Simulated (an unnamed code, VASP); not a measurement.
# HfGe at 6 levels of theory: results, times and hardware

The system is a crystal of composition HfGe. A relaxation of cell and atoms at the B3LYP level (2 atoms, 4×4×4 k mesh) needed 40 s in the unnamed code, on one NVIDIA H100 GPU and 2 threads of an AMD EPYC 7R13 (Zen 3).

Starting cell: 2 atoms, space group Pm-3m, edges of 3.501 Å, angles of 90°, 21.45 Å³ per atom. Relaxations of cell and atoms, run with the unnamed code. Settings: plane waves to 420 eV with PAW; no spin polarisation.

| Method | k mesh | Relaxed volume (Å³/atom) | Gap (eV) | Wall time | Hardware |
| --- | --- | --- | --- | --- | --- |
| PBE | 6×6×6 | 18.76 | none | 11 s | 1 thread, Arm Neoverse N1 |
| HF | 4×4×4 | 20.69 | none | 50 s | 1 × NVIDIA H100 + 2 threads, AMD EPYC 7R13 (Zen 3) |
| B3LYP | 4×4×4 | 19.66 | none | 40 s | 1 × NVIDIA H100 + 2 threads, AMD EPYC 7R13 (Zen 3) |
| PBE0 | 4×4×4 | 18.99 | none | 39 s | 1 × NVIDIA H100 + 2 threads, AMD EPYC 7R13 (Zen 3) |
| PBEsol0 | 4×4×4 | 18.48 | none | 34 s | 1 × NVIDIA H100 + 2 threads, AMD EPYC 7R13 (Zen 3) |

No ratio to PBE is drawn for B3LYP, PBE0 or PBEsol0, since the runs differ in hardware and settings.

The cell is the same as at the start above. Single points, computed with VASP 6.6.1.

| Method | Basis | k mesh | Gap (eV) | Pressure (GPa) | Hardware | Notes |
| --- | --- | --- | --- | --- | --- | --- |
| PBE | PAW (Ge_d, Hf_pv), 520 eV | 8×8×8 | none | −11.8 | 1 MPI rank, Intel Xeon 6975P-C (Granite Rapids) | no spin polarisation |
| r²SCAN+SOC | PAW (Ge_d, Hf_pv), 550 eV | 5×5×5 | – | −14.1 | 1 MPI rank, Intel Xeon | noncollinear spin; symmetry off; also populations |
| B3LYP | PAW (Ge_d, Hf_pv), 520 eV | 4×4×4 | none | −9.0 | 1 MPI rank, Intel Xeon Platinum 8481C (Sapphire Rapids) | no spin polarisation |

Each step of the B3LYP (VASP) run was launched with `mpirun -np 1 vasp_std > vasp.out`.

Times are wall-clock times, each measured once on a shared host, where other jobs can slow it. Other jobs may have used the GPU too. The times of the unnamed code are those of a development build of December 2026. The results hold for the settings shown, and need not be converged.
